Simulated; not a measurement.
# C3H12B2Si at 2 levels of theory: results, times and hardware

C3H12B2Si (SMILES CCBBC[SiH3]) has 18 atoms, and is taken here as neutral and with spin multiplicity 1. A run at the r²SCAN-D4/def2-SVP level (148 basis functions) needed 1.9 s, on 4 threads of an Arm Neoverse V1. Every run below took under ten seconds.

Neighbour distances include: Si–C 1.91 Å, C–C 1.53 Å, B–C 1.56 to 1.59 Å, B–B 1.63 Å. Single points, computed with an electronic-structure code. Each one ran with 4 threads of an Arm Neoverse V1.
- r²SCAN-D4 (def2-SVP, 148 functions; no search from other starts): 1.9 s; energy −460.33311 hartree
- HF (STO-3G, 46 functions): 0.18 s; energy −453.55984 hartree

No cost ratio is given, since the runs differ in settings.

The r²SCAN-D4/def2-SVP run was launched with `dft run input.yaml --threads 4 --pin off --max-ram 7830MiB --events-out events.jsonl --progress --plain --runs-dir runs`.

Each time is the wall time of a single run on a shared host, where other jobs can slow it. The program was a development build of December 2026, and later builds may differ in speed. Unless noted, its times include a search for a lower state from other starts. Results belong to these settings; their convergence is not shown here.
